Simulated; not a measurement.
# Timings for CH3I: r²SCAN, CCSD(T) and more

CH3I (SMILES [CH2-][IH+]) has 5 atoms, and is taken here as neutral and with spin multiplicity 1. A run at the CCSD(T)/def2-TZVPP level (123 basis functions) finished in 23 s, on 1 thread of an Arm Neoverse V1. Every run below took under a minute.

Neighbour distances: C–I 2.09 Å, I–H 1.70 Å, C–H 1.10 Å. Single points, computed with an electronic-structure code. Settings: core potential. Hardware for each run: 1 thread of an Arm Neoverse V1.

| Method | Basis | Energy (hartree) | Correlation energy (hartree) | HOMO–LUMO gap (eV) | Dipole (D) | Wall time | Notes |
| --- | --- | --- | --- | --- | --- | --- | --- |
| PBE0 | def2-TZVPD (123 functions) | −337.44835 | – | 4.19 | 2.50 | 3.6 s | also forces |
| CCSD(T) | def2-TZVPP (123 functions) | −336.82733 | −0.70192 | – | – | 23 s | 5 frozen orbitals |

No cost ratio is given, since the runs differ in settings.

Another geometry was used too. Neighbour distances: C–I 2.11 Å, I–H 1.63 Å, C–H 1.09 Å. Single point, run with an electronic-structure code. Settings: def2-SVP (55 functions); no search from other starts; core potential. r²SCAN-D4 took 1.4 s on 1 thread of an Arm Neoverse V1. Result: energy −337.50941 hartree.

The CCSD(T)/def2-TZVPP run was launched with `dft run input.yaml --threads 1 --pin off --max-ram 2610MiB --events-out events.jsonl --progress --plain --runs-dir runs`.

Each time is the wall time of a single run on a host shared with other jobs, which makes it rough. The program was a development build of December 2026, and later builds may differ in speed. Unless noted, its times include a search for a lower state from other starts. The results hold for the settings shown, and need not be converged.
